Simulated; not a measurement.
# Timings for C5H11B: r²SCAN, CCSD(T) and more

C5H11B (SMILES CBC=C(C)C) has 17 atoms, and is taken here as neutral and with spin multiplicity 1. A run at the CCSD(T)/def2-SVP level (139 basis functions) took 15 s, on 4 threads of an Arm Neoverse V2. Every run below took under a minute.

Neighbour distances: C–C 1.36 to 1.50 Å, B–C 1.55 to 1.57 Å, C–H 1.09 to 1.11 Å, B–H 1.22 Å. Single points, run with an electronic-structure code. Hardware for each run: 4 threads of an Arm Neoverse V2.
- MP2 (def2-TZVPP, 340 functions; 6 frozen orbitals): 5.4 s; energy −221.44841 hartree, correlation energy −0.95467 hartree
- CCSD(T) (def2-SVP, 139 functions; 6 frozen orbitals): 15 s; energy −221.14448 hartree, correlation energy −0.88879 hartree

No cost ratio is given, since the runs differ in settings.

Neighbour distances at the start: C–C 1.43 to 1.53 Å, B–C 1.54 to 1.57 Å, C–H 1.07 to 1.17 Å, B–H 1.18 Å. Geometry optimisation, computed with an electronic-structure code. Settings: STO-3G (41 functions). B3LYP took 50 s on 1 thread of an AMD EPYC 9R45 (Zen 5). Result: energy −219.33517 hartree, dipole 1.46 D.

Another geometry was used too. Neighbour distances: C–C 1.34 to 1.50 Å, B–C 1.54 to 1.58 Å, C–H 1.08 to 1.09 Å, B–H 1.18 Å. Single point, computed with an electronic-structure code. Settings: def2-SVP (139 functions); no search from other starts. r²SCAN-D4 took 1.2 s on 4 threads of an Arm Neoverse V2. Result: energy −221.67464 hartree.

The CCSD(T)/def2-SVP run was launched with `dft run input.yaml --threads 4 --pin off --max-ram 7830MiB --events-out events.jsonl --progress --plain --runs-dir runs`.

Each time is the wall time of a single run on a host shared with other jobs, which makes it rough. The times of the program are those of a development build of December 2026. Unless noted, its times include a search for a lower state from other starts. Results belong to these settings; their convergence is not shown here.
